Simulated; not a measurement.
# C5H21N3Si3 at 3 levels of theory: results, times and hardware

C5H21N3Si3 has 32 atoms, and is taken here with a charge of −1 and with spin multiplicity 2. A run at the PBE0-D4/def2-SVP level (271 basis functions) took 34 s, on 4 threads of an Arm Neoverse V1. Every run below took under a minute.

Neighbour distances include: Si–N 1.75 to 1.76 Å, Si–C 1.89 Å, C–N 1.45 to 1.47 Å, Si–H 1.50 to 1.51 Å. Single points, computed with an electronic-structure code. Settings: def2-SVP (271 functions); unrestricted; no search from other starts. Hardware for each run: 4 threads of an Arm Neoverse V1.

| Method | Energy (hartree) | Wall time | Notes |
| --- | --- | --- | --- |
| PBE-D4 | −1234.47420 | 15 s | started from an earlier run |
| PBE0-D4 | −1234.60967 | 34 s |  |
| r²SCAN0-D4 | −1235.04622 | 44 s | started from an earlier run |

No ratio to PBE-D4 is drawn for PBE0-D4 or r²SCAN0-D4, because of different settings or a start from an earlier run. The highest filled level lies above zero in at least one run, where the extra charge is then held only by the finite basis.

The PBE0-D4 run was launched with `dft run in.yaml --threads 4 --pin off --events-out ev --progress --plain --max-ram 6963MiB`.

Each time is the wall time of a single run on a shared host, where other jobs can slow it. The times of the program are those of a development build of December 2026. The results hold for the settings shown, and need not be converged.
